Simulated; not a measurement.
# The cost of calculations on CH2AlLiO

CH2AlLiO has 6 atoms, and is taken here as neutral and with spin multiplicity 1. A run at the CCSD(T)/def2-TZVPP level (151 basis functions) needed 44 s, on 1 thread of an Intel Xeon at 2.5 GHz (Skylake/Cascade Lake). Every run below took under a minute.

Neighbour distances include: Al–O 1.86 Å, Al–C 2.08 Å, C–O 1.50 Å, Li–O 1.71 Å. Single points, run with an electronic-structure code. Each one ran with 1 thread of an Intel Xeon at 2.5 GHz (Skylake/Cascade Lake).
- PBE0 (def2-TZVPD, 155 functions; also forces): 10 s; energy −364.28207 hartree, HOMO–LUMO gap 3.33 eV, dipole 7.54 D
- CCSD(T) (def2-TZVPP, 151 functions; 7 frozen orbitals): 44 s; energy −363.87769 hartree, correlation energy −0.56366 hartree

No cost ratio is given, since the runs differ in settings.

The CCSD(T)/def2-TZVPP run was launched with `dft run input.yaml --threads 1 --pin off --max-ram 2610MiB --events-out events.jsonl --progress --plain --runs-dir runs`.

Times are wall-clock times, each measured once on a host shared with other jobs, which makes it rough. The program was a development build of December 2026, and later builds may differ in speed. Unless noted, its times include a search for a lower state from other starts. Results belong to these settings; their convergence is not shown here.
